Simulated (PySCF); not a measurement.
# How long does B3LYP take for C5H7F?

C5H7F (SMILES C=C=CC(C)F) has 13 atoms, and is taken here as neutral and with spin multiplicity 1. An NMR calculation at the B3LYP/pcSseg-1 level (137 basis functions) needed 8.7 s in PySCF, on 1 thread of an Arm Neoverse V2.

Neighbour distances: C–F 1.38 Å, C–C 1.31 to 1.51 Å, C–H 1.10 Å. NMR calculations, run with PySCF 2.14.0 (with in-house routines). Settings: pcSseg-1 (137 functions); density fitting. Each run used 1 thread of an Arm Neoverse V2.

| Method | Mean C shielding (ppm) | Mean H shielding (ppm) | HOMO–LUMO gap (eV) | Wall time |
| --- | --- | --- | --- | --- |
| KT3 | 85.7 | 27.90 | 5.65 | 13 s |
| PBE | 77.5 | 27.72 | 5.60 | 13 s |
| B3LYP | 75.1 | 27.92 | 7.36 | 8.7 s |

On like hardware and at like settings, B3LYP took about 0.69 times as long as PBE. A ratio under one can come from fewer iterations or a quieter host.

Times are wall-clock times, each measured once on a shared host, where other jobs can slow it. Results belong to these settings; their convergence is not shown here.
